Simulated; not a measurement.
# Ta24CoO60 at 2 levels of theory: results, times and hardware

The system is a supercell of composition Ta24CoO60. A run at the r²SCAN level (85 atoms, 1×1×1 k mesh) took 87 s, on 8 threads of an Arm Neoverse V2.

Cell: 85 atoms, edges of 13.272, 13.272 and 10.709 Å, angles of 90°, 90° and 50.9°, 17.22 Å³ per atom. Single points with forces, computed with an electronic-structure code. Settings: a 1×1×1 k mesh; spin-polarised; total moment held. Each run used 8 threads of an Arm Neoverse V2.
- PBEsol (plane waves to 420 eV with PAW (an earlier set); started from an earlier run): 15 s; gap 0.73 eV, largest force 0.023 eV/Å, net moment 1.00 μB
- r²SCAN (plane waves to 500 eV with PAW (an earlier set)): 87 s; gap 0.99 eV, net moment 1.00 μB

No ratio is drawn from the two times, since the runs differ in settings.

The r²SCAN run was launched with `dft run input.yaml --threads 8 --pin off --max-ram 19783MiB --backend cpu --events-out ev --progress --plain --runs-dir out`.

Each time is the wall time of a single run on a shared host, where other jobs can slow it. The times of the program are those of a development build of December 2026. With spin, its times can include a search for a lower state. Gaps lie between the cell's highest filled and lowest empty level on the k mesh. Some runs may not have reached the lowest state. Results belong to these settings; their convergence is not shown here.
